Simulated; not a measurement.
# The cost of calculations on Ga4As3N

The system is a periodic cell of composition Ga4As3N. A run at the HSE06 level (64 atoms, 1×1×1 k mesh) needed 52 s, on one NVIDIA GB300 GPU and 8 threads of an Arm Neoverse V2. Every run below took under a minute.

Cell: 64 atoms, space group P1, edges of 10.722 Å, angles of 90°, 19.26 Å³ per atom. Single point with forces, populations and analysis of states, computed with an electronic-structure code. Settings: plane waves to 420 eV with PAW; a 1×1×1 k mesh; no spin polarisation. HSE06 took 52 s on one NVIDIA GB300 GPU and 8 threads of an Arm Neoverse V2. Result: gap 0.43 eV, largest force 0.237 eV/Å.

Starting cell: 64 atoms, space group P1, edges of 10.739 Å, angles of 90°, 19.35 Å³ per atom. Relaxation of the atoms and part of the cell, computed with an electronic-structure code. Further output: populations. Settings: plane waves to 420 eV with PAW; a 1×1×1 shifted k mesh; no spin polarisation; symmetry off. PBEsol took 14 s on one NVIDIA GB300 GPU and 8 threads of an Arm Neoverse V2. Result: relaxed volume 19.26 Å³/atom, gap 0.63 eV.

The HSE06 run was launched with `dft run in.yaml --threads 8 --pin off --max-ram 118750MiB --runs-dir r --events-out ev --progress --plain --backend cuda --devices 0,`.

Each time is the wall time of a single run on a host shared with other jobs, which makes it rough. Other jobs may have used the GPU too. The program was a development build of December 2026, and later builds may differ in speed. Gaps are read on the k mesh, which can miss the band edges. Results belong to these settings; their convergence is not shown here.
